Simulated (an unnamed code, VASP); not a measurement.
# The cost of calculations on MgCu2GeSe4

The system is a crystal of composition MgCu2GeSe4. A relaxation of cell and atoms at the r²SCAN+rVV10 level (8 atoms, 6×6×6 k mesh) finished in 2.2 min in the unnamed code, on 4 threads of an Arm Neoverse V1.

Starting cell: 8 atoms, space group I-4, edges of 6.913 Å, angles of 132.1°, 132.1° and 70°, 22.28 Å³ per atom. Relaxation of cell and atoms, computed with the unnamed code. Settings: plane waves to 500 eV with PAW; a 6×6×6 k mesh; no spin polarisation. r²SCAN+rVV10 took 2.2 min on 4 threads of an Arm Neoverse V1. Result: relaxed volume 22.34 Å³/atom, gap 0.54 eV.

The cell is the same as at the start above. Single point with forces and stress, computed with VASP 6.6.1. Settings: plane waves to 600 eV with PAW (Cu, Ge_d, Mg, Se); a 6×6×6 k mesh; no spin polarisation; PBEsol. Result: gap 0.15 eV, pressure 0.1 GPa, largest force 0.031 eV/Å.

The r²SCAN+rVV10 run was launched with `dft run input.yaml --threads 4 --pin off --max-ram 4608MiB --backend cpu --events-out ev --progress --plain --runs-dir out`.

Each time is the wall time of a single run on a shared host, where other jobs can slow it. The unnamed code was a development build of December 2026, and later builds may differ in speed. Gaps are read on the k mesh, which can miss the band edges. Results belong to these settings; their convergence is not shown here.
